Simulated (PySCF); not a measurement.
# Timings for C4ClFN2S: ωB97X-D and PBE0

C4ClFN2S (SMILES N#Cc1nsc(F)c1Cl) has 9 atoms, and is taken here as neutral and with spin multiplicity 1. A run at the PBE0/def2-SVP level (134 basis functions) took 12 s in PySCF, on 1 thread of an Arm Neoverse N1. Every run below took under a minute.

Neighbour distances include: N–S 1.62 Å, C–Cl 1.71 Å, C–S 1.73 Å, C–F 1.32 Å. NMR calculation with field gradients, computed with PySCF 2.14.0 (with in-house routines). Settings: pcSseg-1 (167 functions); density fitting; continuum solvent, benzene. ωB97X-D took 48 s on 1 thread of an Arm Neoverse N1. Result: mean C shielding 40.5 ppm, HOMO–LUMO gap 9.37 eV.

The geometry is the same as above. Single point, run with PySCF 2.14.0 (with in-house routines). Settings: def2-SVP (134 functions); density fitting; continuum solvent, benzene. PBE0 took 12 s on 1 thread of an Arm Neoverse N1. Result: energy −1218.87662 hartree, HOMO–LUMO gap 5.88 eV, dipole 4.45 D.

Each time is the wall time of a single run on a host shared with other jobs, which makes it rough. Results belong to these settings; their convergence is not shown here.
